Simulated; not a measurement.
# How long does RPA@PBE take for Ga9P9?

Ga9P9 has 18 atoms, and is taken here as neutral and with spin multiplicity 1. A run at the RPA@PBE/def2-SVP level (450 basis functions) took 16 s, on one NVIDIA H100 GPU and 2 threads of an AMD EPYC 7R13 (Zen 3), building on an earlier run. Every run below took under five minutes.

Neighbour distances: Ga–Ga 2.77 to 3.05 Å, Ga–P 2.18 to 2.49 Å. Single points, computed with an electronic-structure code. Settings: no search from other starts.
- PBE-D4 (def2-SVP, 450 functions; density fitting; started from an earlier run; also forces): 7.0 s on one NVIDIA H100 GPU and 2 threads of an AMD EPYC 7R13 (Zen 3); energy −20389.29982 hartree, HOMO–LUMO gap 1.00 eV, dipole 1.73 D
- r²SCAN-D4 (def2-SVP, 450 functions; density fitting; started from an earlier run): 7.0 s on one NVIDIA H100 GPU and 2 threads of an AMD EPYC 7R13 (Zen 3); energy −20392.96910 hartree, HOMO–LUMO gap 1.23 eV
- HF (STO-3G, 243 functions): 2.5 min on 2 threads of an AMD EPYC 7R13 (Zen 3); energy −20140.63228 hartree, HOMO–LUMO gap 6.84 eV
- PBE0-D4 (def2-SVP, 450 functions; density fitting; started from an earlier run): 7.0 s on one NVIDIA H100 GPU and 2 threads of an AMD EPYC 7R13 (Zen 3); energy −20389.87342 hartree, HOMO–LUMO gap 2.39 eV
- MP2 (def2-SVP, 450 functions; 126 frozen orbitals; started from an earlier run): 13 s on one NVIDIA H100 GPU and 2 threads of an AMD EPYC 7R13 (Zen 3); energy −20376.00038 hartree, correlation energy −2.97981 hartree
- RPA@PBE (def2-SVP, 450 functions; 126 frozen orbitals; started from an earlier run): 16 s on one NVIDIA H100 GPU and 2 threads of an AMD EPYC 7R13 (Zen 3); energy −20377.01473 hartree, correlation energy −4.31384 hartree

No ratio to PBE-D4/def2-SVP is drawn for the higher levels, since the runs differ in settings.

The RPA@PBE/def2-SVP run was launched with `dft run in.yaml --threads 2 --pin off --events-out ev --progress --plain --max-ram 32768MiB --backend cuda --devices 0, --max-vram 18GiB`.

Times are wall-clock times, each measured once on a shared host, where other jobs can slow it. Other jobs may have used the GPU too. The program was a development build of December 2026, and later builds may differ in speed. The results hold for the settings shown, and need not be converged.
